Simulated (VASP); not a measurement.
# Mo (Im-3m) in VASP: a series of runs, part 2 of 2

VASP 6.6.1. The steps go on from the part before.

**4. Vibrations by finite differences, r2SCAN+rVV10**

This run uses another cell than the one above, of 13.78 Å³/atom, from an earlier calculation that isn't shown.

INCAR reads:

```
SYSTEM = Mo
PREC = Accurate
ENCUT = 520
EDIFF = 1E-8
ISMEAR = 0
SIGMA = 0.1
LREAL = .False.
LASPH = .True.
NELM = 100
ALGO = Normal
ISIF = 3
LWAVE = .False.
LCHARG = .False.
METAGGA = R2SCAN
LMIXTAU = .True.
LUSE_VDW = .True.
IVDW_NL = 2
BPARAM = 11.95
CPARAM = 0.0093
IBRION = 6
NFREE = 2
POTIM = 0.015
NSW = 1
```

KPOINTS reads:

```
Automatic mesh
0
Gamma
  18 18 18
  0 0 0
```

POSCAR reads:

```
Mo                                      
1.0
   -1.5103020517      1.5103020517      1.5103020517
    1.5103020517     -1.5103020517      1.5103020517
    1.5103020517      1.5103020517     -1.5103020517
  Mo            
     1
Direct
     0.0000000000000000    0.0000000000000000    0.0000000000000000
```

Potentials or basis: VASP PAW PBE potentials, release 64 (Mo_sv).

Run with:

```
> cat potpaw_PBE.64/Mo_sv/POTCAR > POTCAR
> mpirun -np 1 vasp_std > vasp.out
```

OUTCAR:

```text
SYSTEM = Mo
   PREC = Accurate
   ENCUT = 520
   EDIFF = 1E-8
   ISMEAR = 0
   LREAL = .False.
   LASPH = .True.
   NELM = 100
   ISIF = 3
   METAGGA = R2SCAN
   IVDW_NL = 2
   BPARAM = 11.95
   IBRION = 6
   NFREE = 2
   POTIM = 0.015
   NSW = 1

 ion  position               nearest neighbor table
   1  0.000  0.000  0.000-

  LATTYP: Found a body centered cubic cell.
 ALAT       =     3.0206041034

  Lattice vectors:

 A1 = (  -1.5103020517,   1.5103020517,   1.5103020517)
 A2 = (   1.5103020517,  -1.5103020517,   1.5103020517)
 A3 = (   1.5103020517,   1.5103020517,  -1.5103020517)

Analysis of symmetry for initial positions (statically):
=====================================================================
 Subroutine PRICEL returns:
 Original cell was already a primitive cell.

 Routine SETGRP: Setting up the symmetry group for a
 body centered cubic supercell.

 Subroutine GETGRP returns: Found 48 space group operations
 (whereof 48 operations were pure point group operations)
 out of a pool of 48 trial point group operations.

The static configuration has the point symmetry O_h .

Analysis of symmetry for dynamics (positions and initial velocities):
[... 684 lines left out ...]
      5       8.7697      2.00000
      6      10.6405      2.00000
      7      14.9166      0.01046
      8      16.7012      0.00000
      9      18.1803      0.00000
     10      21.3532      0.00000
     11      28.3338      0.00000

 [... further k-points ...]
[... 5 lines left out ...]
  --------------------------------------------------------------------------------------
  -------------------------------------------------------------------------------------
  Total        3.8710185      3.8710185      3.8710185     -0.0000000     -0.0000000      0.0000000
  in kB      450.0744889    450.0744889    450.0744889     -0.0000000     -0.0000000      0.0000000
  external PRESSURE =     450.0744889 kB  Pullay stress =       0.0000000 kB
[... 16 lines left out ...]
  FREE ENERGIE OF THE ION-ELECTRON SYSTEM (eV)
  ---------------------------------------------------
  free  energy   TOTEN  =       -25.6241734330 eV

  energy  without entropy=      -25.6226393543  energy(sigma->0) =      -25.62340639

 INTERNAL STRAIN TENSORS FROM STRAINED CELLS
 ============================================

 INTERNAL STRAIN TENSOR FOR ION    1 for displacements in x,y,z  (eV/Angst):
          X           Y           Z          XY          YZ          ZX
  --------------------------------------------------------------------------------
  x    -0.00000     0.00000    -0.00000    -0.00000     0.00000     0.00000
  y     0.00000    -0.00000     0.00000     0.00000     0.00000     0.00000
  z    -0.00000     0.00000     0.00000    -0.00000     0.00000     0.00000

 INTERNAL STRAIN TENSORS FROM DISPLACED ATOMS
 ============================================

 INTERNAL STRAIN TENSOR FOR ION    1 for displacements in x,y,z  (eV/Angst):
          X           Y           Z          XY          YZ          ZX
  --------------------------------------------------------------------------------
  x     0.00000     0.00000     0.00000     0.00000     0.00000     0.00000
  y     0.00000     0.00000     0.00000     0.00000     0.00000     0.00000
  z     0.00000     0.00000     0.00000     0.00000     0.00000     0.00000

 Eigenvectors and eigenvalues of the dynamical matrix
 ----------------------------------------------------

   1 f  =    0.000000 THz     0.000000 2PiTHz    0.000000 cm-1     0.000000 meV
             X         Y         Z           dx          dy          dz
      0.000000  0.000000  0.000000     0.990992   -0.133918    0.000000

   2 f  =    0.000000 THz     0.000000 2PiTHz    0.000000 cm-1     0.000000 meV
             X         Y         Z           dx          dy          dz
      0.000000  0.000000  0.000000     0.000000    0.000000    1.000000

   3 f  =    0.000000 THz     0.000000 2PiTHz    0.000000 cm-1     0.000000 meV
             X         Y         Z           dx          dy          dz
      0.000000  0.000000  0.000000    -0.133918   -0.990992    0.000000

--------------------------------------------------------------------------------------------------------

 ELASTIC MODULI CONTR FROM IONIC RELAXATION (kBar)
 Direction    XX          YY          ZZ          XY          YZ          ZX
 --------------------------------------------------------------------------------
 XX           0.0000      0.0000      0.0000      0.0000      0.0000      0.0000
 YY           0.0000      0.0000      0.0000      0.0000      0.0000      0.0000
 ZZ           0.0000      0.0000      0.0000      0.0000      0.0000      0.0000
 XY           0.0000      0.0000      0.0000      0.0000      0.0000      0.0000
 YZ           0.0000      0.0000      0.0000      0.0000      0.0000      0.0000
 ZX           0.0000      0.0000      0.0000      0.0000      0.0000      0.0000
 --------------------------------------------------------------------------------

 TOTAL ELASTIC MODULI (kBar)
 Direction    XX          YY          ZZ          XY          YZ          ZX
 --------------------------------------------------------------------------------
 XX        7350.9161   2482.5450   2482.5450      0.0000      0.0000      0.0000
 YY        2482.5450   7350.9161   2482.5450      0.0000      0.0000     -0.0000
 ZZ        2482.5450   2482.5450   7350.9161     -0.0000      0.0000     -0.0000
 XY           0.0000      0.0000     -0.0000   1841.4195      0.0000      0.0000
 YZ           0.0000      0.0000      0.0000      0.0000   1841.4195      0.0000
 ZX           0.0000     -0.0000     -0.0000      0.0000      0.0000   1841.4195
 --------------------------------------------------------------------------------
```

OSZICAR:

```text
N       E                     dE             d eps       ncg     rms          rms(c)
DAV:   1     0.737465556804E+02    0.73747E+02   -0.85429E+03  4346   0.135E+03
DAV:   2    -0.305438161474E+02   -0.10429E+03   -0.10051E+03  4629   0.356E+02
DAV:   3    -0.318544712743E+02   -0.13107E+01   -0.13016E+01  4950   0.402E+01
[... 13 lines left out ...]
DAV:   9    -0.256241734581E+02    0.36185E-06   -0.34179E-07  4633   0.621E-03    0.360E-05
DAV:  10    -0.256241734198E+02    0.38298E-07   -0.23073E-08  4577   0.159E-03    0.159E-05
DAV:  11    -0.256241734677E+02   -0.47924E-07   -0.30142E-10  2247   0.206E-04    0.877E-06
DAV:  12    -0.256241734318E+02    0.35943E-07   -0.19936E-10  2184   0.149E-04    0.401E-06
DAV:  13    -0.256241734330E+02   -0.11703E-08   -0.38615E-12  2178   0.245E-05
  15 F= -.25624173E+02 E0= -.25623406E+02  d E =-.153408E-02
```

stdout:

```text
POSCAR found type information on POSCAR Mo
 POSCAR found :  1 types and       1 ions
 scaLAPACK will be used
 -----------------------------------------------------------------------------
|                                                                             |
|                                                                             |
[... 127 lines left out ...]
Total rVV10 correction in eV:      0.2056142    14.0030736
Total rVV10 correction in eV:      0.2056012    14.0030736
Total rVV10 correction in eV:      0.2056034    14.0030736
Total rVV10 correction in eV:      0.2056046    14.0030736
Total rVV10 correction in eV:      0.2056041    14.0030736
Total rVV10 correction in eV:      0.2056041    14.0030736
Total rVV10 correction in eV:      0.2056042    14.0030736
Total rVV10 correction in eV:      0.2056042    14.003073
```

It took 1.8 h on 1 thread of AMD EPYC 7R13 (Zen 3), shared host; peak memory 0.51 GiB.

What came out:

```
Free energy                     : -25.6242 eV
Pressure                        : 45.0 GPa
Band gap on the k mesh          : none (metal or under the smearing width)
Elastic constants C11, C12, C44 : 780, 293, 184 GPa
Voigt bulk modulus              : 456 GPa
```

Elastic tensor in Voigt notation (GPa, in the Cartesian axes of the cell as first typed):
```
780 293 293   0   0   0
293 780 293   0   0   0
293 293 780   0   0   0
  0   0   0 184   0   0
  0   0   0   0 184   0
  0   0   0   0   0 184
```

Clamped-ion elastic tensor (GPa):
```
780 293 293   0   0   0
293 780 293   0   0   0
293 293 780   0   0   0
  0   0   0 184   0   0
  0   0   0   0 184   0
  0   0   0   0   0 184
```

Pressure term: the cell is under a pressure of 45.0 GPa, the mean of the first three numbers on OUTCAR's first "in kB" line. That line isn't among those quoted here. By the convention of its IBRION = 6 tables, VASP leaves the pressure out of the nine constants of the upper-left block (C11, C12, …, C33). The slopes of stress against strain, which give the moduli and decide stability, include it. So 45.0 GPa was added to those nine, and the others, such as C44, are unchanged. That makes C11 780 GPa in place of 735, and the Voigt bulk modulus 456 GPa in place of 411. The table in the OUTCAR excerpt is as VASP printed it.

Caveat: the pressure on the cell as given is tens of GPa; elastic constants of metals need much finer meshes, so these are rough; the PAW data sets were made with another functional, which shifts forces and pressure a little.
